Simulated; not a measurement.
# LaTaO4 at 2 levels of theory: results, times and hardware

The system is a crystal of composition LaTaO4. A relaxation of cell and atoms at the r²SCAN+rVV10 level (6 atoms, 4×4×8 k mesh) finished in 74 s, on 2 threads of an Arm Neoverse V1. Every run below took under five minutes.

Starting cell: 6 atoms, space group Cmmm, edges of 5.177, 5.177 and 3.265 Å, angles of 90°, 90° and 91.4°, 14.58 Å³ per atom. Relaxation of cell and atoms, computed with an electronic-structure code. Settings: plane waves to 500 eV with PAW; a 4×4×8 k mesh; no spin polarisation. r²SCAN+rVV10 took 74 s on 2 threads of an Arm Neoverse V1. Result: relaxed volume 14.67 Å³/atom, gap 2.82 eV.

Starting cell: 6 atoms, space group Cmmm, edges of 4.894, 4.894 and 3.983 Å, angles of 90°, 90° and 117.3°, 14.13 Å³ per atom. Relaxation of cell and atoms, computed with an electronic-structure code. Further output: populations. Settings: plane waves to 420 eV with PAW; a 4×4×4 k mesh; spin-polarised. PBE took 2.0 min on 1 thread of an AMD EPYC 7R13 (Zen 3). Result: relaxed volume 12.11 Å³/atom, no gap.

The r²SCAN+rVV10 run was launched with `dft run input.yaml --threads 2 --pin off --max-ram 2211MiB --backend cpu --events-out ev --progress --plain --runs-dir out`.

Times are wall-clock times, each measured once on a shared host, where other jobs can slow it. The times of the program are those of a development build of December 2026. Gaps are read on the k mesh, which can miss the band edges. Some runs may not have reached the lowest state. Results belong to these settings; their convergence is not shown here.
